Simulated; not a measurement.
# Timings for C4H9BSe: r²SCAN and PBE0

C4H9BSe has 15 atoms, and is taken here as neutral and with spin multiplicity 3, which need not be its ground state. A run at the PBE0/def2-SVPD level (213 basis functions) needed 30 s, on 2 threads of an Intel Xeon at 2.7 GHz. Every run below took under a minute.

Neighbour distances include: C–Se 1.98 to 2.04 Å, B–Se 2.19 Å, C–C 1.52 to 1.53 Å, B–C 1.56 Å. Single point, computed with an electronic-structure code. Settings: def2-SVPD (213 functions); unrestricted. PBE0 took 30 s on 2 threads of an Intel Xeon at 2.7 GHz. Result: energy −2583.14730 hartree.

Another geometry was used too. Neighbour distances include: C–Se 1.98 to 2.00 Å, B–Se 2.17 Å, C–C 1.51 to 1.53 Å, B–C 1.56 Å. Single point, computed with an electronic-structure code. Settings: def2-SVP (147 functions); unrestricted; no search from other starts. r²SCAN-D4 took 6.3 s on 2 threads of an Intel Xeon at 2.7 GHz. Result: energy −2583.51718 hartree.

The PBE0/def2-SVPD run was launched with `dft run input.yaml --threads 2 --pin off --max-ram 5220MiB --events-out events.jsonl --progress --plain --runs-dir runs`.

Each time is the wall time of a single run on a shared host, where other jobs can slow it. The times of the program are those of a development build of December 2026. Unless noted, its times include a search for a lower state from other starts. The results hold for the settings shown, and need not be converged.
